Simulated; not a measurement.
# C2H6N2S: results and run times by method

C2H6N2S (SMILES N=C(N)CS) has 11 atoms, and is taken here as neutral and with spin multiplicity 1. A run at the CCSD(T)/def2-TZVPP level (250 basis functions) needed 2.4 min, on 4 threads of an Arm Neoverse V1. Every run below took under five minutes.

Neighbour distances include: C–S 1.81 Å, C–N 1.27 to 1.36 Å, C–C 1.51 Å, S–H 1.34 Å. Single points, computed with an electronic-structure code. Each one ran with 4 threads of an Arm Neoverse V1.

| Method | Basis | Energy (hartree) | Correlation energy (hartree) | HOMO–LUMO gap (eV) | Dipole (D) | Wall time | Notes |
| --- | --- | --- | --- | --- | --- | --- | --- |
| LDA | def2-TZVPP (250 functions) | −584.61337 | – | 4.90 | – | 1.2 s |  |
| BLYP-D4 | def2-TZVPP (250 functions) | −587.55235 | – | 4.89 | – | 2.2 s |  |
| B97M-V | def2-TZVPP (250 functions) | −587.48940 | – | 5.50 | – | 9.0 s |  |
| r²SCAN-D4 | def2-TZVPP (250 functions) | −587.47457 | – | 5.45 | 1.43 | 4.7 s | also forces |
| HSE06-D4 | def2-TZVPP (250 functions) | −587.23707 | – | 6.40 | – | 3.1 s |  |
| PBE0-D4 | def2-TZVPP (250 functions) | −587.25520 | – | 7.18 | – | 2.8 s |  |
| r²SCAN0-D4 | def2-TZVPP (250 functions) | −587.44551 | – | 7.57 | – | 4.6 s |  |
| PBE-QIDH | def2-TZVPP (250 functions) | −587.13248 | – | – | – | 5.5 s | 9 frozen orbitals |
| MP2 | def2-QZVPP (478 functions) | −586.75337 | −0.99094 | – | – | 23 s | 9 frozen orbitals |
| RPA@PBE | def2-TZVPP (250 functions) | −587.18135 | −1.49551 | – | – | 6.5 s | 9 frozen orbitals |
| CCSD(T) | def2-TZVPP (250 functions) | −586.74938 | −1.00710 | – | – | 2.4 min | 9 frozen orbitals |

With matching settings and hardware, PBE-QIDH/def2-TZVPP took about 4.4 times as long as LDA/def2-TZVPP, RPA@PBE/def2-TZVPP about 5.2 times and CCSD(T)/def2-TZVPP about 120 times. No ratio to LDA/def2-TZVPP is drawn for r²SCAN-D4/def2-TZVPP or MP2/def2-QZVPP, since the runs differ in settings.

The CCSD(T)/def2-TZVPP run was launched with `dft run in.yaml --threads 4 --pin off --events-out ev --progress --plain --max-ram 10444MiB`.

Times are wall-clock times, each measured once on a host shared with other jobs, which makes it rough. The program was a development build of December 2026, and later builds may differ in speed. Unless noted, its times include a search for a lower state from other starts. The results hold for the settings shown, and need not be converged.
